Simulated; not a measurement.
# What PBE and CCSD(T) cost for C2H5BN

C2H5BN has 9 atoms, and is taken here with a charge of +1 and with spin multiplicity 1. A run at the CCSD(T)/def2-TZVPP level (194 basis functions) took 16 s, on 2 threads of an Intel Xeon 6975P-C (Granite Rapids).

Neighbour distances include: C–N 1.28 Å, B–N 1.27 Å, C–C 1.45 Å, C–H 1.09 to 1.10 Å. Single points, run with an electronic-structure code. Settings: def2-TZVPP (194 functions). Each run used 2 threads of an Intel Xeon 6975P-C (Granite Rapids).

| Method | Energy (hartree) | Correlation energy (hartree) | HOMO–LUMO gap (eV) | Wall time | Notes |
| --- | --- | --- | --- | --- | --- |
| PBE-D4 | −158.37395 | – | – | 0.95 s |  |
| r²SCAN-D4 | −158.48896 | – | – | 1.8 s |  |
| B3LYP-D4 | −158.60663 | – | – | 1.4 s |  |
| PBE0-D4 | −158.38995 | – | 5.78 | 1.4 s |  |
| ωB97M-V | −158.51389 | – | – | 3.5 s |  |
| CCSD(T) | −158.23029 | −0.64594 | – | 16 s | 4 frozen orbitals |

On like hardware and at like settings, ωB97M-V took about 1.9 times as long as r²SCAN-D4, and CCSD(T) about 8.6 times.

The CCSD(T) run was launched with `dft run in.yaml --threads 2 --pin off --events-out ev --progress --plain --max-ram 4352MiB`.

Each time is the wall time of a single run on a host shared with other jobs, which makes it rough. The times of the program are those of a development build of December 2026. Unless noted, its times include a search for a lower state from other starts. The results hold for the settings shown, and need not be converged.
